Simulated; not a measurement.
BHTeF: results and run times by method

BHTeF has 4 atoms, and is taken here as neutral and with spin multiplicity 2. A run at the CCSD(T)/def2-TZVPP level (126 basis functions) needed 98 s, on 2 threads of an Arm Neoverse V1. Every run below took under five minutes.

Neighbour distances: B–Te 2.14 Å, B–F 1.32 Å, B–H 1.20 Å. Single points, computed with an electronic-structure code. Settings: def2-TZVPP (126 functions); unrestricted; core potential. Hardware for each run: 2 threads of an Arm Neoverse V1.

Method     Energy (hartree)  Correlation energy (hartree)  Wall time  Notes
PBE-D4     −393.26977        –                             4.3 s
r²SCAN-D4  −393.46033        –                             9.5 s
B3LYP-D4   −393.51179        –                             4.2 s
PBE0-D4    −393.29342        –                             3.9 s
ωB97M-V    −393.34851        –                             31 s
CCSD(T)    −392.61431        −0.79062                      98 s       6 frozen orbitals

No ratio to PBE-D4 is drawn for the higher levels, because of different settings or searches for a lower state.

The CCSD(T) run was launched with:
    dft run in.yaml --threads 2 --pin off --events-out ev --progress --plain --max-ram 4352MiB

Times are wall-clock times, each measured once on a shared host, where other jobs can slow it. The times of the program are those of a development build of December 2026. Unless noted, its times include a search for a lower state from other starts. Results belong to these settings; their convergence is not shown here.
